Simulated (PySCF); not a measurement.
# Timings for C3H12N2Si2: PBE and PBE0

C3H12N2Si2 (SMILES C=CC[SiH](N)N[SiH3]) has 19 atoms, and is taken here as neutral and with spin multiplicity 1. An NMR calculation at the PBE0/pcSseg-1 level (193 basis functions) took 55 s in PySCF, on 1 thread of an Arm Neoverse N1. Every run below took under a minute.

Neighbour distances include: Si–N 1.72 to 1.73 Å, Si–C 1.92 Å, C–C 1.32 to 1.48 Å, Si–H 1.46 to 1.47 Å. NMR calculation with field gradients, run with PySCF 2.14.0 (with in-house routines). Settings: pcSseg-1 (193 functions); density fitting. PBE0 took 55 s on 1 thread of an Arm Neoverse N1. Result: mean C shielding 88.8 ppm, mean H shielding 28.40 ppm, HOMO–LUMO gap 7.12 eV.

Neighbour distances include: Si–N 1.72 to 1.73 Å, Si–C 1.92 Å, C–C 1.32 to 1.48 Å, Si–H 1.46 to 1.47 Å. NMR calculation, computed with PySCF 2.14.0 (with in-house routines). Settings: pcSseg-1 (193 functions); density fitting. PBE took 34 s on 1 thread of an Arm Neoverse V2. Result: mean C shielding 84.8 ppm, mean H shielding 28.25 ppm, HOMO–LUMO gap 4.89 eV.

Times are wall-clock times, each measured once on a shared host, where other jobs can slow it. The results hold for the settings shown, and need not be converged.
